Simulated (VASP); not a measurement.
# The cost of calculations on Ga7O12

The system is a supercell of composition Ga7O12 with a charge of −2 per cell. A run at the r²SCAN level (19 atoms, 2×2×2 shifted k mesh) finished in 21 min in VASP, with 1 MPI rank on an AMD EPYC (Zen 5).

Cell: 19 atoms, edges of 12.277, 3.047 and 5.810 Å, angles of 90°, 103.7° and 90°, 11.11 Å³ per atom. Single points with forces, stress and populations, computed with VASP 6.6.1. Settings: a 2×2×2 shifted k mesh; spin-polarised.
- PBEsol (plane waves to 520 eV with PAW (Ga_d, O)): 8.0 min with 1 MPI rank on an Intel Xeon; largest force 12.435 eV/Å, net moment 1.01 μB
- r²SCAN (plane waves to 580 eV with PAW (Ga_d, O); also fields on a grid): 21 min with 1 MPI rank on an AMD EPYC (Zen 5); largest force 13.181 eV/Å, net moment 1.02 μB

No cost ratio is given, since the runs differ in hardware and settings. The forces show that the atoms are well away from equilibrium. The time of r²SCAN includes a first step with PBE, which took 6.0 min.

Each step of the r²SCAN run was launched with `mpirun -np 1 vasp_std > vasp.out`.

Times are wall-clock times, each measured once on a shared host, where other jobs can slow it. The 2×2×2 mesh is coarse, and a denser one would cost more. Results belong to these settings; their convergence is not shown here.
